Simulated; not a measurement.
# LaIr2: results and run times by method

The system is a crystal of composition LaIr2. A relaxation of cell and atoms at the r²SCAN level (6 atoms, 8×8×8 k mesh) took 8.2 s, on 8 threads of an Intel Xeon 6975P-C (Granite Rapids). Every run below took under a minute.

Starting cell: 6 atoms, space group Fd-3m, edges of 5.453 Å, angles of 60°, 19.11 Å³ per atom. Relaxations of cell and atoms, computed with an electronic-structure code. Settings: an 8×8×8 k mesh; no spin polarisation.
- PBE (plane waves to 420 eV with PAW; also fields on a grid): 11 s on 8 threads of an Arm Neoverse V1; relaxed volume 19.31 Å³/atom, no gap
- PBEsol (plane waves to 420 eV with PAW; also fields on a grid): 15 s on 8 threads of an AMD EPYC 7R43 (Zen 3); relaxed volume 18.56 Å³/atom, no gap
- r²SCAN (plane waves to 500 eV with PAW): 8.2 s on 8 threads of an Intel Xeon 6975P-C (Granite Rapids); relaxed volume 19.03 Å³/atom, no gap

No ratio to PBE is drawn for r²SCAN, since the runs differ in hardware and settings.

The r²SCAN run was launched with `dft run input.yaml --threads 8 --pin off --max-ram 14336MiB --backend cpu --events-out ev --progress --plain --runs-dir out`.

Times are wall-clock times, each measured once on a shared host, where other jobs can slow it. The program was a development build of December 2026, and later builds may differ in speed. The results hold for the settings shown, and need not be converged.
